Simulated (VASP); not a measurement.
# GaAlN2 at 2 levels of theory: results, times and hardware

The system is a periodic cell of composition GaAlN2. A run at the r²SCAN level (32 atoms, 2×2×2 k mesh) needed 23 min in VASP, with 1 MPI rank on an AMD EPYC (Zen 5).

Cell: 32 atoms, space group P1, edges of 5.845, 5.845 and 8.274 Å, angles of 90°, 8.83 Å³ per atom. Single point with forces and stress, computed with VASP 6.6.1. Settings: plane waves to 520 eV with PAW (Al, Ga_d, N); a 2×2×2 k mesh; no spin polarisation. r²SCAN took 23 min with 1 MPI rank on an AMD EPYC (Zen 5). Result: gap 1.71 eV, pressure 0.8 GPa, largest force 0.968 eV/Å.

The forces show that the atoms are well away from equilibrium. The time of r²SCAN includes a first step with PBE, which took 8.0 min.

Cell: 32 atoms, space group P1, edges of 5.845, 5.845 and 8.274 Å, angles of 90°, 8.83 Å³ per atom. Its atoms' positions may differ from those above. Single point with forces and stress, computed with VASP 6.6.1. Settings: plane waves to 520 eV with PAW (Al, Ga_d, N); a 2×2×2 k mesh; no spin polarisation. PBE took 7.8 min with 1 MPI rank on an Intel Xeon 6975P-C (Granite Rapids). Result: gap 1.20 eV, pressure 8.7 GPa, largest force 1.490 eV/Å.

The forces show that the atoms are well away from equilibrium. A busy host probably lengthened the run of PBE.

Each step of the r²SCAN run was launched with `mpirun -np 1 vasp_std > vasp.out`.

Times are wall-clock times, each measured once on a shared host, where other jobs can slow it. Gaps are read on the k mesh, which can miss the band edges. The results hold for the settings shown, and need not be converged.
